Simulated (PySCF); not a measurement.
# The cost of calculations on C5H3F5

C5H3F5 (SMILES FC(F)(F)C(F)(F)C1C=C1) has 13 atoms, and is taken here as neutral and with spin multiplicity 1. An NMR calculation at the PBE0/6-31++G** level (198 basis functions) needed 34 s in PySCF, on 1 thread of an Arm Neoverse V1. Every run below took under a minute.

Neighbour distances: C–F 1.33 to 1.36 Å, C–C 1.30 to 1.55 Å, C–H 1.06 to 1.09 Å. NMR calculations with field gradients, run with PySCF 2.14.0 (with in-house routines). Settings: density fitting. Each run used 1 thread of an Arm Neoverse V1.

| Method | Basis | Mean C shielding (ppm) | Mean H shielding (ppm) | HOMO–LUMO gap (eV) | Wall time |
| --- | --- | --- | --- | --- | --- |
| PBE0 | 6-31++G** (198 functions) | 103.3 | 26.34 | 7.43 | 34 s |
| WP04 | def2-SVP (155 functions) | 91.2 | 27.02 | 6.62 | 23 s |

No ratio is drawn from the two times, since the runs differ in settings.

Each time is the wall time of a single run on a shared host, where other jobs can slow it. The results hold for the settings shown, and need not be converged.
